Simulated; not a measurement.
# How long does PBE0 take for CH3CuFGa?

CH3CuFGa (SMILES [CH3][Cu-][Ga+][F]) has 7 atoms, and is taken here as neutral and with spin multiplicity 3, which need not be its ground state. A run at the PBE0/def2-TZVPD level (206 basis functions) needed 3.9 min, on 2 threads of an Arm Neoverse V1.

Neighbour distances: Cu–Ga 2.34 Å, Ga–F 1.76 Å, Cu–C 1.94 Å, C–H 1.10 Å. Single point, run with an electronic-structure code. Settings: def2-TZVPD (206 functions); unrestricted. PBE0 took 3.9 min on 2 threads of an Arm Neoverse V1. Result: energy −3704.50401 hartree.

Another geometry was used too. Neighbour distances: Cu–Ga 2.37 Å, Ga–F 1.77 Å, Cu–C 1.99 Å, C–H 1.09 Å. Single point, run with an electronic-structure code. Settings: def2-SVP (106 functions); unrestricted; no search from other starts. r²SCAN-D4 took 6.3 s on 2 threads of an Arm Neoverse V1. Result: energy −3704.40464 hartree.

The PBE0/def2-TZVPD run was launched with `dft run input.yaml --threads 2 --pin off --max-ram 4350MiB --events-out events.jsonl --progress --plain --runs-dir runs`.

Each time is the wall time of a single run on a shared host, where other jobs can slow it. The times of the program are those of a development build of December 2026. Unless noted, its times include a search for a lower state from other starts. Results belong to these settings; their convergence is not shown here.
